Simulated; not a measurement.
# How long does CCSD(T) take for C2H8O2SSi?

C2H8O2SSi (SMILES CSC[SiH](O)O) has 14 atoms, and is taken here as neutral and with spin multiplicity 1. A run at the CCSD(T)/def2-SVP level (132 basis functions) took 17 s, on 4 threads of an Arm Neoverse V1. Every run below took under a minute.

Neighbour distances include: C–S 1.82 to 1.84 Å, Si–O 1.67 Å, Si–C 1.89 Å, Si–H 1.49 Å. Single points, run with an electronic-structure code. Hardware for each run: 4 threads of an Arm Neoverse V1.
- MP2 (def2-TZVPP, 320 functions; 14 frozen orbitals): 7.5 s; energy −917.95024 hartree, correlation energy −1.13482 hartree
- CCSD(T) (def2-SVP, 132 functions; 14 frozen orbitals): 17 s; energy −917.25774 hartree, correlation energy −0.97609 hartree

No ratio is drawn from the two times, since the runs differ in settings.

Another geometry was used too. Neighbour distances include: C–S 1.81 to 1.83 Å, Si–O 1.62 to 1.63 Å, Si–C 1.90 Å, Si–H 1.46 Å. Single point, run with an electronic-structure code. Settings: def2-SVP (132 functions); no search from other starts. r²SCAN-D4 took 1.6 s on 4 threads of an Arm Neoverse V1. Result: energy −918.68014 hartree.

The CCSD(T)/def2-SVP run was launched with `dft run input.yaml --threads 4 --pin off --max-ram 7830MiB --events-out events.jsonl --progress --plain --runs-dir runs`.

Times are wall-clock times, each measured once on a shared host, where other jobs can slow it. The times of the program are those of a development build of December 2026. Unless noted, its times include a search for a lower state from other starts. Results belong to these settings; their convergence is not shown here.
